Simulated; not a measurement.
What PBE and PBE0 cost for VNH4O3

VNH4O3 has 9 atoms, and is taken here as neutral and with spin multiplicity 3, which need not be its ground state. A run at the PBE0-D4/def2-TZVP level (193 basis functions) took 15 s, on 4 threads of an Arm Neoverse V2. Every run below took under a minute.

Neighbour distances: V–O 1.76 Å, V–N 1.60 Å, O–H 0.96 Å, N–H 1.02 Å. Single points, run with an electronic-structure code. Settings: def2-TZVP (193 functions); unrestricted; no search from other starts. Each run used 4 threads of an Arm Neoverse V2.

Method     Energy (hartree)  Wall time  Notes
PBE-D4     −1226.46173       8.5 s      started from an earlier run
r²SCAN-D4  −1226.81283       24 s       started from an earlier run
PBE0-D4    −1226.44494       15 s

No ratio to PBE-D4 is drawn for r²SCAN-D4 or PBE0-D4, because of different settings or a start from an earlier run.

The PBE0-D4 run was launched with:
    dft run in.yaml --threads 4 --pin off --events-out ev --progress --plain --max-ram 3916MiB

Times are wall-clock times, each measured once on a shared host, where other jobs can slow it. The times of the program are those of a development build of December 2026. Results belong to these settings; their convergence is not shown here.
